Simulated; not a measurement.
# ZrAg4N2 at 2 levels of theory: results, times and hardware

The system is a crystal of composition ZrAg4N2. A run at the r²SCAN level (7 atoms, 10×6×6 k mesh) needed 37 s, on 1 thread of an AMD EPYC 9R45 (Zen 5). Every run below took under a minute.

Starting cell: 7 atoms, space group P2/m, edges of 3.498, 6.867 and 5.447 Å, angles of 90°, 94.7° and 90°, 18.63 Å³ per atom. Relaxation of cell and atoms, run with an electronic-structure code. Settings: plane waves to 420 eV with PAW; a 4×2×2 k mesh; no spin polarisation. PBE took 26 s on 1 thread of an AMD EPYC 9R45 (Zen 5). Result: relaxed volume 16.57 Å³/atom, no gap.

Another cell: 7 atoms, space group Pmmm, edges of 3.207, 6.917 and 5.210 Å, angles of 90°, 16.51 Å³ per atom. Single point with forces and stress, computed with an electronic-structure code. Settings: plane waves to 500 eV with PAW; a 10×6×6 k mesh; no spin polarisation. r²SCAN took 37 s on 1 thread of an AMD EPYC 9R45 (Zen 5). Result: no gap, pressure −2.7 GPa, largest force 0.055 eV/Å.

The r²SCAN run was launched with `dft run input.yaml --threads 1 --pin off --max-ram 2560MiB --backend cpu --events-out ev --progress --plain --runs-dir out`.

Each time is the wall time of a single run on a shared host, where other jobs can slow it. The times of the program are those of a development build of December 2026. The 4×2×2 mesh is coarse, and a denser one would cost more. The results hold for the settings shown, and need not be converged.
